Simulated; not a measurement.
# Timings for ScHf31O64: r²SCAN and HSE06

The system is a supercell of composition ScHf31O64. A run at the HSE06 level (96 atoms, 1×1×1 shifted k mesh) took 2.9 min, on one NVIDIA GB300 GPU and 8 threads of an Arm Neoverse V2.

Cell: 96 atoms, edges of 10.192, 10.353 and 10.541 Å, angles of 90°, 99.6° and 90°, 11.42 Å³ per atom. Single points with forces, populations and analysis of states, computed with an electronic-structure code. Settings: a 1×1×1 shifted k mesh; spin-polarised; symmetry off. Each run used one NVIDIA GB300 GPU and 8 threads of an Arm Neoverse V2.
- r²SCAN (plane waves to 500 eV with PAW): 17 s; gap 0.08 eV, largest force 0.149 eV/Å, net moment 0.98 μB
- HSE06 (plane waves to 420 eV with PAW): 2.9 min; gap 0.46 eV, largest force 0.364 eV/Å, net moment 1.00 μB

No ratio is drawn from the two times, since the runs differ in settings. At one k point in this cell, the results of HSE06 may be off.

The HSE06 run was launched with `dft run in.yaml --threads 8 --pin off --max-ram 118750MiB --runs-dir r --events-out ev --progress --plain --backend cuda --devices 0,`.

Times are wall-clock times, each measured once on a host shared with other jobs, which makes it rough. Other jobs may have used the GPU too. The times of the program are those of a development build of December 2026. With spin, its times can include a search for a lower state. Gaps lie between the cell's highest filled and lowest empty level on the k mesh. The results hold for the settings shown, and need not be converged.
